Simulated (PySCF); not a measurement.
# What PBE and B3LYP cost for LaB2H8

LaB2H8 has 11 atoms, and is taken here with a charge of +1 and with spin multiplicity 1. A run at the B3LYP level (101 basis functions) finished in 5.9 s in PySCF, on 2 threads of an Arm Neoverse V1, building on an earlier run. Every run below took under ten seconds.

Neighbour distances: La–B 2.50 Å, La–H 2.26 to 2.36 Å, B–H 1.20 to 1.27 Å. Single points with forces, run with PySCF 2.14.0. Settings: La lcecp-1-SVP with ECP46, B def2-SVP, H def2-SVP (101 functions); density fitting; started from an earlier run. Each run used 2 threads of an Arm Neoverse V1.

| Method | Energy (hartree) | HOMO–LUMO gap (eV) | Wall time |
| --- | --- | --- | --- |
| PBE | −85.73490 | 4.07 | 6.6 s |
| B3LYP | −85.85345 | 5.66 | 5.9 s |

No ratio is drawn from the two times, because of a start from an earlier run.

The B3LYP run was launched with `OMP_NUM_THREADS=2 python run.py`.

Each time is the wall time of a single run on a host shared with other jobs, which makes it rough. The results hold for the settings shown, and need not be converged.
